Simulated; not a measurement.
# What PBEsol and r²SCAN cost for Ga8Sb7As

The system is a periodic cell of composition Ga8Sb7As. A run at the r²SCAN level (64 atoms, 1×1×1 shifted k mesh) needed 8.9 s, on one NVIDIA H100 GPU and 4 threads of an AMD EPYC 7R13 (Zen 3). Every run below took under ten seconds.

Cell: 64 atoms, space group P1, edges of 12.111 Å, angles of 90°, 27.75 Å³ per atom. Single point with forces, populations and analysis of states, computed with an electronic-structure code. Settings: plane waves to 500 eV with PAW; a 1×1×1 shifted k mesh; no spin polarisation; symmetry off. r²SCAN took 8.9 s on one NVIDIA H100 GPU and 4 threads of an AMD EPYC 7R13 (Zen 3). Result: gap 1.09 eV, largest force 0.037 eV/Å.

Starting cell: 64 atoms, space group P1, edges of 12.118 Å, angles of 90°, 27.80 Å³ per atom. Relaxation of the atoms and part of the cell, run with an electronic-structure code. Further output: populations and fields on a grid. Settings: plane waves to 420 eV with PAW; a 1×1×1 shifted k mesh; no spin polarisation; symmetry off. PBEsol took 8.2 s on one NVIDIA H100 GPU and 4 threads of an AMD EPYC 7R13 (Zen 3). Result: relaxed volume 27.75 Å³/atom, gap 0.71 eV.

The r²SCAN run was launched with `dft run in.yaml --threads 4 --pin off --max-ram 42750MiB --runs-dir r --events-out ev --progress --plain --backend cuda --devices 0, --max-vram 37GiB`.

Times are wall-clock times, each measured once on a host shared with other jobs, which makes it rough. Other jobs may have used the GPU too. The program was a development build of December 2026, and later builds may differ in speed. Gaps are read on the k mesh, which can miss the band edges. The results hold for the settings shown, and need not be converged.
